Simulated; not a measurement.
# The cost of calculations on C2HLiN

C2HLiN (SMILES [Li][NH]C#[C+]) has 5 atoms, and is taken here with a charge of +1 and with spin multiplicity 1. A run at the r²SCAN-D4/def2-SVP level (56 basis functions) finished in 0.74 s, on 1 thread of an Intel Xeon 6975P-C (Granite Rapids). Every run below took under ten seconds.

Neighbour distances: C–N 1.26 Å, C–C 1.26 Å, Li–N 1.99 Å, N–H 1.02 Å. Single points, computed with an electronic-structure code. Each run used 1 thread of an Intel Xeon 6975P-C (Granite Rapids).

| Method | Basis | Energy (hartree) | HOMO–LUMO gap (eV) | Wall time | Notes |
| --- | --- | --- | --- | --- | --- |
| r²SCAN-D4 | def2-SVP (56 functions) | −138.47293 | 1.30 | 0.74 s | no search from other starts |
| HF | STO-3G (21 functions) | −136.07800 | – | 0.10 s |  |

No ratio is drawn from the two times, since the runs differ in settings.

The r²SCAN-D4/def2-SVP run was launched with `dft run input.yaml --threads 1 --pin off --max-ram 2610MiB --events-out events.jsonl --progress --plain --runs-dir runs`.

Each time is the wall time of a single run on a host shared with other jobs, which makes it rough. The program was a development build of December 2026, and later builds may differ in speed. Unless noted, its times include a search for a lower state from other starts. Results belong to these settings; their convergence is not shown here.
